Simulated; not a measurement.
# How long does r²SCAN take for MgGa2O2?

The system is a crystal of composition MgGa2O2. A run at the r²SCAN level (5 atoms, 14×14×14 k mesh) took 2.8 min, on 1 thread of an Arm Neoverse V2.

Starting cell: 5 atoms, space group Immm, edges of 6.027 Å, angles of 152.3°, 117.1° and 70°, 17.90 Å³ per atom. Relaxation of cell and atoms, run with an electronic-structure code. Settings: plane waves to 420 eV with PAW; a 14×14×14 k mesh; no spin polarisation. PBE took 15 min on 1 thread of an Arm Neoverse V2. Result: relaxed volume 20.84 Å³/atom, gap 0.59 eV.

Another cell: 5 atoms, space group Immm, edges of 6.398 Å, angles of 153.9°, 113.8° and 72.5°, 20.84 Å³ per atom. Single point with forces and stress, run with an electronic-structure code. Settings: plane waves to 500 eV with PAW; a 14×14×14 k mesh; no spin polarisation. r²SCAN took 2.8 min on 1 thread of an Arm Neoverse V2. Result: gap 0.71 eV, pressure −2.5 GPa, largest force 0.427 eV/Å.

The r²SCAN run was launched with `dft run input.yaml --threads 1 --pin off --max-ram 2560MiB --backend cpu --events-out ev --progress --plain --runs-dir out`.

Times are wall-clock times, each measured once on a host shared with other jobs, which makes it rough. The program was a development build of December 2026, and later builds may differ in speed. Gaps are read on the k mesh, which can miss the band edges. Results belong to these settings; their convergence is not shown here.
